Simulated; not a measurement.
# Rb2F2: results and run times by method

Rb2F2 has 4 atoms, and is taken here with a charge of +1 and with spin multiplicity 4, which need not be its ground state. A geometry optimisation at the PBE0-D4/def2-TZVP level (128 basis functions) took 43 s, on 4 threads of an Arm Neoverse V2. Every run below took under a minute.

Neighbour distances at the start: Rb–Rb 4.97 Å, Rb–F 2.67 Å. Geometry optimisation, computed with an electronic-structure code. Settings: def2-TZVP (128 functions); unrestricted; no search from other starts; core potential. PBE0-D4 took 43 s on 4 threads of an Arm Neoverse V2. Result: energy −247.40029 hartree.

The geometry is the same as at the start above. Single point, computed with an electronic-structure code. Settings: def2-mTZVPP (114 functions); unrestricted; no search from other starts; core potential. SVWN5 took 1.1 s on 4 threads of an Arm Neoverse V2. Result: energy −246.10031 hartree.

The PBE0-D4/def2-TZVP run was launched with `dft run in.yaml --threads 4 --pin off --events-out ev --progress --plain --max-ram 3916MiB`.

Times are wall-clock times, each measured once on a host shared with other jobs, which makes it rough. The times of the program are those of a development build of December 2026. Results belong to these settings; their convergence is not shown here.
